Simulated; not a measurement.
# AuSnSiNH4: results and run times by method

AuSnSiNH4 has 8 atoms, and is taken here as neutral and with spin multiplicity 1. A run at the CCSD(T)/def2-SVP level (110 basis functions) took 29 s, on 2 threads of an Arm Neoverse V1. Every run below took under a minute.

Neighbour distances include: Au–Sn 2.72 Å, Au–Si 2.43 Å, Sn–N 2.32 Å, Si–N 1.89 Å. Single points, computed with an electronic-structure code. Settings: core potential. Each run used 2 threads of an Arm Neoverse V1.

| Method | Basis | Energy (hartree) | Correlation energy (hartree) | Wall time | Notes |
| --- | --- | --- | --- | --- | --- |
| MP2 | def2-TZVPP (235 functions) | −695.22200 | −1.31693 | 10 s | 10 frozen orbitals |
| CCSD(T) | def2-SVP (110 functions) | −694.51534 | −0.79473 | 29 s | 10 frozen orbitals |

No ratio is drawn from the two times, since the runs differ in settings.

The CCSD(T)/def2-SVP run was launched with `dft run input.yaml --threads 2 --pin off --max-ram 4350MiB --events-out events.jsonl --progress --plain --runs-dir runs`.

Each time is the wall time of a single run on a shared host, where other jobs can slow it. The times of the program are those of a development build of December 2026. Unless noted, its times include a search for a lower state from other starts. Results belong to these settings; their convergence is not shown here.
